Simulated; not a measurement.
# Si2H5O2Cl at 2 levels of theory: results, times and hardware

Si2H5O2Cl has 10 atoms, and is taken here as neutral and with spin multiplicity 1. A run at the r²SCAN-D4/def2-SVP level (107 basis functions) took 2.2 s, on 2 threads of an Arm Neoverse V2.

Neighbour distances: Si–Cl 2.02 Å, Si–O 1.60 to 1.64 Å, Si–H 1.45 to 1.49 Å, O–H 0.95 Å. No bond of normal length joins Si2H3O2Cl, H and H, which come within 0.78 Å. Single points, computed with an electronic-structure code. Each run used 2 threads of an Arm Neoverse V2.

| Method | Basis | Energy (hartree) | Wall time | Notes |
| --- | --- | --- | --- | --- |
| r²SCAN-D4 | def2-SVP (107 functions) | −1192.12579 | 2.2 s | no search from other starts |
| HF | STO-3G (42 functions) | −1176.40035 | 0.16 s |  |

No cost ratio is given, since the runs differ in settings.

The r²SCAN-D4/def2-SVP run was launched with `dft run input.yaml --threads 2 --pin off --max-ram 4350MiB --events-out events.jsonl --progress --plain --runs-dir runs`.

Each time is the wall time of a single run on a shared host, where other jobs can slow it. The program was a development build of December 2026, and later builds may differ in speed. Unless noted, its times include a search for a lower state from other starts. Results belong to these settings; their convergence is not shown here.
